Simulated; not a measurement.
# BaSrMgWO6 at 3 levels of theory: results, times and hardware

The system is a crystal of composition BaSrMgWO6. A relaxation of cell and atoms at the r²SCAN level (10 atoms, 6×6×6 k mesh) took 39 s, on 4 threads of an AMD EPYC 7R43 (Zen 3). Every run below took under a minute.

Starting cell: 10 atoms, space group F-43m, edges of 5.717 Å, angles of 60°, 13.21 Å³ per atom. Relaxations of cell and atoms, run with an electronic-structure code. Settings: a 6×6×6 k mesh; no spin polarisation. Each run used 4 threads of an AMD EPYC 7R43 (Zen 3).

| Method | Basis | Relaxed volume (Å³/atom) | Gap (eV) | Wall time |
| --- | --- | --- | --- | --- |
| PBE-D3(BJ) | PAW, 420 eV | 12.91 | 2.91 | 28 s |
| PBEsol | PAW, 420 eV | 12.72 | 2.90 | 33 s |
| r²SCAN | PAW, 500 eV | 12.88 | 3.32 | 39 s |

No ratio to PBE-D3(BJ) is drawn for r²SCAN, since the runs differ in settings.

The r²SCAN run was launched with `dft run input.yaml --threads 4 --pin off --max-ram 10240MiB --backend cpu --events-out ev --progress --plain --runs-dir out`.

Times are wall-clock times, each measured once on a shared host, where other jobs can slow it. The program was a development build of December 2026, and later builds may differ in speed. Gaps are read on the k mesh, which can miss the band edges. Results belong to these settings; their convergence is not shown here.
